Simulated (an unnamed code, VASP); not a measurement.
# Rb3AsF6: results and run times by method

The system is a crystal of composition Rb3AsF6. A relaxation of cell and atoms at the r²SCAN+rVV10 level (10 atoms, 4×4×4 k mesh) took 68 s in the unnamed code, on 4 threads of an Arm Neoverse N1.

Starting cell: 10 atoms, space group R-3, edges of 6.418 Å, angles of 62.5°, 19.72 Å³ per atom. Relaxation of cell and atoms, run with the unnamed code. Settings: plane waves to 500 eV with PAW; a 4×4×4 k mesh; no spin polarisation. r²SCAN+rVV10 took 68 s on 4 threads of an Arm Neoverse N1. Result: relaxed volume 19.28 Å³/atom, gap 4.94 eV.

The cell is the same as at the start above. Single point with forces and stress, computed with VASP 6.6.1. Settings: plane waves to 600 eV with PAW (As, F, Rb_sv); a 4×4×4 k mesh; no spin polarisation; PBEsol. Result: gap 4.52 eV, pressure −0.1 GPa, largest force 0.010 eV/Å.

The r²SCAN+rVV10 run was launched with `dft run input.yaml --threads 4 --pin off --max-ram 4608MiB --backend cpu --events-out ev --progress --plain --runs-dir out`.

Each time is the wall time of a single run on a shared host, where other jobs can slow it. The times of the unnamed code are those of a development build of December 2026. Gaps are read on the k mesh, which can miss the band edges. Results belong to these settings; their convergence is not shown here.
